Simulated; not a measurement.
# Ga10Sb10H28 at 2 levels of theory: results, times and hardware

Ga10Sb10H28 has 48 atoms, and is taken here as neutral and with spin multiplicity 3, which need not be its ground state. A run at the PBE0-D4/def2-TZVP level (1148 basis functions) needed 41 s, on one NVIDIA H100 GPU and 11 threads of an AMD EPYC 7R13 (Zen 3). Every run below took under a minute.

Neighbour distances: Ga–Sb 2.64 to 2.73 Å, Sb–H 1.72 Å, Ga–H 1.57 to 1.59 Å. Single points, run with an electronic-structure code. Settings: def2-TZVP (1148 functions); unrestricted; no search from other starts; density fitting; core potential. Hardware for each run: one NVIDIA H100 GPU and 11 threads of an AMD EPYC 7R13 (Zen 3).

| Method | Energy (hartree) | Wall time | Notes |
| --- | --- | --- | --- |
| PBE-D4 | −21665.31814 | 23 s | started from an earlier run |
| PBE0-D4 | −21665.84363 | 41 s |  |

No cost ratio is given, since the runs differ in settings.

The PBE0-D4 run was launched with `dft run in.yaml --threads 11 --pin off --events-out ev --progress --plain --max-ram 174080MiB --backend cuda --devices 0, --max-vram 75GiB`.

Each time is the wall time of a single run on a host shared with other jobs, which makes it rough. The program was a development build of December 2026, and later builds may differ in speed. The results hold for the settings shown, and need not be converged.
